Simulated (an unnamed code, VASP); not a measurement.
# Timings for C8O8: r²SCAN

The system is a disordered cell of composition C8O8. A relaxation of the atoms at the r²SCAN-D3(BJ) level (16 atoms, 1×1×1 k mesh) took 3.6 min in the unnamed code, on 1 thread of an Arm Neoverse V2.

Starting cell: 16 atoms, edges of 7.742 Å, angles of 90°, 29.00 Å³ per atom. Relaxation of the atoms, computed with the unnamed code. Settings: plane waves to 500 eV with PAW; a 1×1×1 k mesh; no spin polarisation. r²SCAN-D3(BJ) took 3.6 min on 1 thread of an Arm Neoverse V2. Result: gap 6.87 eV.

Cell: 16 atoms, edges of 7.742 Å, angles of 90°, 29.00 Å³ per atom. Its atoms' positions may differ from those above. Single point with forces and stress, run with VASP 6.6.1. Settings: plane waves to 1000 eV with PAW (C_h, O_h); a 1×1×1 k mesh; no spin polarisation; PBE-D3(BJ). Result: pressure −0.3 GPa, largest force 0.257 eV/Å.

The r²SCAN-D3(BJ) run was launched with `dft run input.yaml --threads 1 --pin off --max-ram 3072MiB --backend cpu --events-out ev --progress --plain --runs-dir out`.

Each time is the wall time of a single run on a host shared with other jobs, which makes it rough. The times of the unnamed code are those of a development build of December 2026. Gaps lie between the cell's highest filled and lowest empty level on the k mesh. The 1×1×1 mesh is coarse, and a denser one would cost more. Results belong to these settings; their convergence is not shown here.
